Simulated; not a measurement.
# What PBE and CCSD(T) cost for C2H5BClN

C2H5BClN (SMILES C=NBCCl) has 10 atoms, and is taken here as neutral and with spin multiplicity 1. A run at the CCSD(T)/def2-TZVPP level (236 basis functions) needed 35 s, on 4 threads of an Intel Xeon 6975P-C (Granite Rapids). Every run below took under a minute.

Neighbour distances include: C–Cl 1.78 Å, C–N 1.24 Å, B–N 1.35 Å, B–C 1.58 Å. Single points, computed with an electronic-structure code. Hardware for each run: 4 threads of an Intel Xeon 6975P-C (Granite Rapids).

| Method | Basis | Energy (hartree) | Correlation energy (hartree) | HOMO–LUMO gap (eV) | Dipole (D) | Wall time | Notes |
| --- | --- | --- | --- | --- | --- | --- | --- |
| PBE-D4 | def2-TZVPP (236 functions) | −618.70767 | – | 4.40 | 1.81 | 1.5 s | also forces |
| r²SCAN-D4 | def2-TZVPP (236 functions) | −618.97568 | – | 4.90 | 1.87 | 2.5 s | also forces |
| PBE0-D4 | def2-TZVPP (236 functions) | −618.75882 | – | 6.84 | – | 1.9 s |  |
| ωB97M-V | def2-TZVPP (236 functions) | −619.00640 | – | 11.30 | 1.94 | 6.5 s | also forces |
| ωB97X-V | def2-TZVPP (236 functions) | −618.98525 | – | 11.55 | – | 4.1 s |  |
| B2PLYP | def2-TZVPP (236 functions) | −618.83061 | – | – | – | 4.1 s | 9 frozen orbitals |
| MP2 | def2-QZVPP (448 functions) | −618.25738 | −0.87964 | – | – | 15 s | 9 frozen orbitals |
| CCSD(T) | def2-TZVPP (236 functions) | −618.26122 | −0.90352 | – | – | 35 s | 9 frozen orbitals |

At the same numerical settings on the same kind of machine, r²SCAN-D4/def2-TZVPP took about 1.7 times as long as PBE-D4/def2-TZVPP, and ωB97M-V/def2-TZVPP about 4.3 times. No ratio to PBE-D4/def2-TZVPP is drawn for the other higher levels, since the runs differ in settings.

The CCSD(T)/def2-TZVPP run was launched with `dft run in.yaml --threads 4 --pin off --events-out ev --progress --plain --max-ram 10444MiB`.

Each time is the wall time of a single run on a host shared with other jobs, which makes it rough. The program was a development build of December 2026, and later builds may differ in speed. Unless noted, its times include a search for a lower state from other starts. Results belong to these settings; their convergence is not shown here.
